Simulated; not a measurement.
Ge63: results and run times by method

The system is a supercell of composition Ge63 with a charge of −1 per cell. A run at the HSE06 level (63 atoms, 1×1×1 shifted k mesh) finished in 6.6 min, on one NVIDIA H100 GPU and 4 threads of an AMD EPYC 7R13 (Zen 3). Every run below took under ten minutes.

Cell: 63 atoms, edges of 11.351 Å, angles of 90°, 23.22 Å³ per atom. Single point with forces, populations and analysis of states, run with an electronic-structure code. Settings: plane waves to 420 eV with PAW; a 1×1×1 shifted k mesh; spin-polarised; symmetry off. HSE06 took 6.6 min on one NVIDIA H100 GPU and 4 threads of an AMD EPYC 7R13 (Zen 3). Result: largest force 0.189 eV/Å.

At one k point in this cell, the results of HSE06 may be off.

Starting cell: 63 atoms, edges of 11.351 Å, angles of 90°, 23.22 Å³ per atom. Its atoms' positions may differ from those above. Relaxation of the atoms, computed with an electronic-structure code. Further output: populations. Settings: plane waves to 420 eV with PAW; a 1×1×1 shifted k mesh; spin-polarised; symmetry off. PBEsol took 38 s on one NVIDIA H100 GPU and 4 threads of an AMD EPYC 7R13 (Zen 3). Result: gap 0.06 eV, net moment 0.98 μB.

The HSE06 run was launched with:
    dft run in.yaml --threads 4 --pin off --max-ram 42750MiB --runs-dir r --events-out ev --progress --plain --backend cuda --devices 0, --max-vram 37GiB

Each time is the wall time of a single run on a host shared with other jobs, which makes it rough. Other jobs may have used the GPU too. The times of the program are those of a development build of December 2026. With spin, its times can include a search for a lower state. Gaps lie between the cell's highest filled and lowest empty level on the k mesh. Some runs may not have reached the lowest state. Results belong to these settings; their convergence is not shown here.
